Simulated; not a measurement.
# What PBE and r²SCAN cost for Li3Sr2TaN4

The system is a periodic cell of composition Li3Sr2TaN4. A run at the r²SCAN level (40 atoms, 3×3×4 k mesh) needed 8.1 min, on 1 thread of an Arm Neoverse N1. Every run below took under ten minutes.

Cell: 40 atoms, space group Pnnm, edges of 8.743, 9.036 and 7.041 Å, angles of 90°, 13.91 Å³ per atom. Single points with forces, stress, populations and field gradients, computed with an electronic-structure code. Settings: a 3×3×4 k mesh; no spin polarisation. Each one ran with 1 thread of an Arm Neoverse N1.
- PBE (plane waves to 420 eV with PAW; also fields on a grid): 4.5 min; gap 2.18 eV, pressure −0.7 GPa, largest force 0.069 eV/Å
- r²SCAN (plane waves to 500 eV with PAW): 8.1 min; gap 2.55 eV, pressure −2.6 GPa, largest force 0.355 eV/Å

No cost ratio is given, since the runs differ in settings.

The r²SCAN run was launched with `dft run input.yaml --threads 1 --pin off --max-ram 2560MiB --backend cpu --events-out ev --progress --plain --runs-dir out`.

Times are wall-clock times, each measured once on a host shared with other jobs, which makes it rough. The times of the program are those of a development build of December 2026. Gaps are read on the k mesh, which can miss the band edges. The results hold for the settings shown, and need not be converged.
